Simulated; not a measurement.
C5H5O2P: results and run times by method

C5H5O2P (SMILES CC(=O)c1cocp1) has 13 atoms, and is taken here as neutral and with spin multiplicity 1. A run at the CCSD(T)/def2-SVP level (141 basis functions) needed 29 s, on 4 threads of an Arm Neoverse V1. Every run below took under a minute.

Neighbour distances: C–P 1.71 to 1.80 Å, C–O 1.22 to 1.36 Å, C–C 1.37 to 1.51 Å, C–H 1.09 to 1.10 Å. Single points, computed with an electronic-structure code. Hardware for each run: 4 threads of an Arm Neoverse V1.

Method   Basis                       Energy (hartree)  Correlation energy (hartree)  Wall time  Notes
MP2      def2-TZVPP (329 functions)  −684.22252        −1.40207                      9.9 s      12 frozen orbitals
CCSD(T)  def2-SVP (141 functions)    −683.53247        −1.22543                      29 s       12 frozen orbitals

No cost ratio is given, since the runs differ in settings.

Another geometry was used too. Neighbour distances: C–P 1.71 to 1.79 Å, C–O 1.21 to 1.34 Å, C–C 1.37 to 1.51 Å, C–H 1.08 to 1.09 Å. Single point, run with an electronic-structure code. Settings: def2-SVP (141 functions); no search from other starts. r²SCAN-D4 took 2.1 s on 4 threads of an Arm Neoverse V1. Result: energy −684.74208 hartree.

The CCSD(T)/def2-SVP run was launched with:
    dft run input.yaml --threads 4 --pin off --max-ram 7830MiB --events-out events.jsonl --progress --plain --runs-dir runs

Times are wall-clock times, each measured once on a shared host, where other jobs can slow it. The program was a development build of December 2026, and later builds may differ in speed. Unless noted, its times include a search for a lower state from other starts. The results hold for the settings shown, and need not be converged.
